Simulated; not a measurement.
# What LDA and CCSD(T) cost for GeSiH3F3

GeSiH3F3 (SMILES F[Si](F)(F)[GeH3]) has 8 atoms, and is taken here as neutral and with spin multiplicity 1. A run at the CCSD(T)/def2-TZVPP level (225 basis functions) needed 3.0 min, on 4 threads of an Arm Neoverse V1.

Neighbour distances: Ge–Si 2.36 Å, Si–F 1.58 Å, Ge–H 1.53 Å. Single points, computed with an electronic-structure code. Hardware for each run: 4 threads of an Arm Neoverse V1.

| Method | Basis | Energy (hartree) | Correlation energy (hartree) | HOMO–LUMO gap (eV) | Dipole (D) | Wall time | Notes |
| --- | --- | --- | --- | --- | --- | --- | --- |
| LDA | def2-TZVPP (225 functions) | −2661.95163 | – | 7.03 | – | 1.1 s |  |
| revPBE-D4 | def2-TZVPP (225 functions) | −2667.86503 | – | 7.15 | – | 1.7 s |  |
| B97M-V | def2-TZVPP (225 functions) | −2667.61806 | – | 7.65 | – | 8.0 s |  |
| r²SCAN-D4 | def2-TZVPP (225 functions) | −2668.03233 | – | 7.70 | 1.89 | 4.2 s | also forces |
| HSE06-D4 | def2-TZVPP (225 functions) | −2667.49965 | – | 8.45 | – | 3.1 s |  |
| PBE0-D4 | def2-TZVPP (225 functions) | −2667.51814 | – | 9.23 | – | 2.8 s |  |
| r²SCANh-D4 | def2-TZVPP (225 functions) | −2668.00677 | – | 8.46 | – | 4.8 s |  |
| PBE-QIDH | def2-TZVPP (225 functions) | −2667.07306 | – | – | – | 4.8 s | 17 frozen orbitals |
| MP2 | def2-QZVPP (420 functions) | −2666.26313 | −1.46812 | – | – | 18 s | 17 frozen orbitals |
| RPA@PBE | def2-TZVPP (225 functions) | −2666.36449 | −1.72037 | – | – | 4.2 s | 17 frozen orbitals |
| CCSD(T) | def2-TZVPP (225 functions) | −2665.90066 | −1.17247 | – | – | 3.0 min | 17 frozen orbitals |

With matching settings and hardware, PBE-QIDH/def2-TZVPP took about 4.1 times as long as LDA/def2-TZVPP, RPA@PBE/def2-TZVPP about 3.7 times and CCSD(T)/def2-TZVPP about 150 times. No ratio to LDA/def2-TZVPP is drawn for r²SCAN-D4/def2-TZVPP or MP2/def2-QZVPP, since the runs differ in settings.

The CCSD(T)/def2-TZVPP run was launched with `dft run in.yaml --threads 4 --pin off --events-out ev --progress --plain --max-ram 10444MiB`.

Times are wall-clock times, each measured once on a shared host, where other jobs can slow it. The program was a development build of December 2026, and later builds may differ in speed. Unless noted, its times include a search for a lower state from other starts. Results belong to these settings; their convergence is not shown here.
